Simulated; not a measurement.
What HF and r²SCAN cost for CH7BOSn

CH7BOSn (SMILES OB[CH2][SnH3]) has 11 atoms, and is taken here as neutral and with spin multiplicity 1. A run at the r²SCAN-D4/def2-SVP level (103 basis functions) took 3.9 s, on 2 threads of an Intel Xeon at 2.5 GHz (Skylake/Cascade Lake). Every run below took under ten seconds.

Neighbour distances include: Sn–C 2.16 Å, B–O 1.33 Å, B–C 1.57 Å, Sn–H 1.66 to 1.67 Å. Single points, computed with an electronic-structure code. Hardware for each run: 2 threads of an Intel Xeon at 2.5 GHz (Skylake/Cascade Lake).

Method     Basis                     Energy (hartree)  Wall time  Notes
r²SCAN-D4  def2-SVP (103 functions)  −356.59087        3.9 s      no search from other starts; core potential
HF         STO-3G (49 functions)     −6103.06080       1.7 s

No cost ratio is given, since the runs differ in settings.

The r²SCAN-D4/def2-SVP run was launched with:
    dft run input.yaml --threads 2 --pin off --max-ram 4350MiB --events-out events.jsonl --progress --plain --runs-dir runs

Times are wall-clock times, each measured once on a shared host, where other jobs can slow it. The times of the program are those of a development build of December 2026. Unless noted, its times include a search for a lower state from other starts. The results hold for the settings shown, and need not be converged.
